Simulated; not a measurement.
# What PBE and RPA@PBE cost for NiP2H2F6

NiP2H2F6 has 11 atoms, and is taken here as neutral and with spin multiplicity 1. A run at the RPA@PBE/def2-TZVP level (317 basis functions) needed 17 s, on 4 threads of an Arm Neoverse V2, building on an earlier run. Every run below took under a minute.

Neighbour distances: Ni–P 2.06 Å, P–F 1.60 Å, Ni–H 1.60 Å. Single points, run with an electronic-structure code. Settings: def2-TZVP (317 functions); no search from other starts; started from an earlier run. Each run used 4 threads of an Arm Neoverse V2.

| Method | Energy (hartree) | Correlation energy (hartree) | HOMO–LUMO gap (eV) | Dipole (D) | Wall time | Notes |
| --- | --- | --- | --- | --- | --- | --- |
| PBE-D4 | −2790.80352 | – | 2.87 | 2.10 | 5.5 s | also forces |
| r²SCAN-D4 | −2791.59000 | – | 3.11 | – | 9.0 s |  |
| HF | −2786.47375 | – | 11.89 | – | 11 s |  |
| BHLYP-D4 | −2791.53542 | – | 7.59 | – | 13 s |  |
| CAM-B3LYP-D4 | −2791.85548 | – | 7.95 | – | 12 s |  |
| PBE0-D4 | −2790.79932 | – | 5.43 | – | 10 s |  |
| MP2 | −2789.24359 | −2.76982 | – | – | 18 s | 21 frozen orbitals |
| RPA@PBE | −2790.01107 | −3.71301 | – | – | 17 s | 21 frozen orbitals |

No ratio to PBE-D4 is drawn for the higher levels, since the runs differ in settings.

The RPA@PBE run was launched with `dft run in.yaml --threads 4 --pin off --events-out ev --progress --plain --max-ram 4787MiB`.

Times are wall-clock times, each measured once on a shared host, where other jobs can slow it. The times of the program are those of a development build of December 2026. The results hold for the settings shown, and need not be converged.
